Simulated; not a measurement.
# CHMg2Te at 2 levels of theory: results, times and hardware

CHMg2Te has 5 atoms, and is taken here as neutral and with spin multiplicity 2. A run at the CCSD(T)/def2-SVP level (81 basis functions) finished in 43 s, on 1 thread of an Intel Xeon 6975P-C (Granite Rapids).

Neighbour distances include: Mg–Te 2.72 Å, C–Te 2.58 Å, Mg–Mg 3.47 Å, Mg–C 2.07 Å. Single points, computed with an electronic-structure code. Settings: unrestricted; core potential. Hardware for each run: 1 thread of an Intel Xeon 6975P-C (Granite Rapids).

| Method | Basis | Energy (hartree) | Correlation energy (hartree) | Wall time | Notes |
| --- | --- | --- | --- | --- | --- |
| MP2 | def2-TZVPP (159 functions) | −705.59495 | −0.95860 | 68 s | 7 frozen orbitals |
| CCSD(T) | def2-SVP (81 functions) | −704.77253 | −0.33972 | 43 s | 7 frozen orbitals |

No cost ratio is given, since the runs differ in settings. ⟨S²⟩ of the unrestricted determinant reaches 1.93, against 0.75 for a pure spin state. The T1 diagnostic reaches 0.072, so coupled cluster is less dependable here than usual.

The CCSD(T)/def2-SVP run was launched with `dft run input.yaml --threads 1 --pin off --max-ram 2610MiB --events-out events.jsonl --progress --plain --runs-dir runs`.

Each time is the wall time of a single run on a host shared with other jobs, which makes it rough. The program was a development build of December 2026, and later builds may differ in speed. Unless noted, its times include a search for a lower state from other starts. Results belong to these settings; their convergence is not shown here.
